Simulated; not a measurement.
# Timings for CH4Si2: PBE, CCSD(T) and more

CH4Si2 has 7 atoms, and is taken here as neutral and with spin multiplicity 1. A run at the CCSD(T)/def2-TZVPP level (171 basis functions) took 9.0 s, on 2 threads of an Intel Xeon 6975P-C (Granite Rapids). Every run below took under ten seconds.

Neighbour distances: Si–Si 2.15 Å, Si–C 1.92 Å, Si–H 1.49 Å, C–H 1.09 Å. Single points, computed with an electronic-structure code. Settings: def2-TZVPP (171 functions). Each run used 2 threads of an Intel Xeon 6975P-C (Granite Rapids).

| Method | Energy (hartree) | Correlation energy (hartree) | HOMO–LUMO gap (eV) | Wall time | Notes |
| --- | --- | --- | --- | --- | --- |
| PBE-D4 | −619.06521 | – | – | 1.1 s |  |
| r²SCAN-D4 | −619.32965 | – | – | 1.6 s |  |
| B3LYP-D4 | −619.45912 | – | – | 1.3 s |  |
| PBE0-D4 | −619.11771 | – | 2.90 | 1.4 s |  |
| ωB97M-V | −619.33457 | – | – | 3.4 s |  |
| CCSD(T) | −618.42233 | −0.47231 | – | 9.0 s | 11 frozen orbitals |

On like hardware and at like settings, r²SCAN-D4 took about 1.6 times as long as PBE-D4, ωB97M-V about 3.2 times and CCSD(T) about 8.6 times.

The CCSD(T) run was launched with `dft run in.yaml --threads 2 --pin off --events-out ev --progress --plain --max-ram 4352MiB`.

Times are wall-clock times, each measured once on a host shared with other jobs, which makes it rough. The times of the program are those of a development build of December 2026. Unless noted, its times include a search for a lower state from other starts. Results belong to these settings; their convergence is not shown here.
